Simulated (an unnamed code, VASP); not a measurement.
# The cost of calculations on CaTl4O3

The system is a crystal of composition CaTl4O3. A run at the r²SCAN level (8 atoms, 6×6×6 k mesh) took 34 s in the unnamed code, on 1 thread of an Arm Neoverse V2.

Starting cell: 8 atoms, space group P-43m, edges of 5.741 Å, angles of 90°, 23.66 Å³ per atom. Relaxation of cell and atoms, computed with VASP 6.6.1. Settings: plane waves to 600 eV with PAW (Ca_sv, O, Tl_d); a 2×2×2 k mesh; no spin polarisation; PBE. Result: relaxed volume 22.17 Å³/atom, gap 0.44 eV.

A busy host probably lengthened the run of PBE.

Another cell: 8 atoms, space group P-43m, edges of 5.601 Å, angles of 90°, 21.96 Å³ per atom. Single point with forces and stress, run with the unnamed code. Settings: plane waves to 500 eV with PAW; a 6×6×6 k mesh; no spin polarisation. r²SCAN took 34 s on 1 thread of an Arm Neoverse V2. Result: gap 0.78 eV, pressure −2.3 GPa, largest force 0.060 eV/Å.

The r²SCAN run was launched with `dft run input.yaml --threads 1 --pin off --max-ram 2560MiB --backend cpu --events-out ev --progress --plain --runs-dir out`.

Each time is the wall time of a single run on a shared host, where other jobs can slow it. The unnamed code was a development build of December 2026, and later builds may differ in speed. Gaps are read on the k mesh, which can miss the band edges. The results hold for the settings shown, and need not be converged.
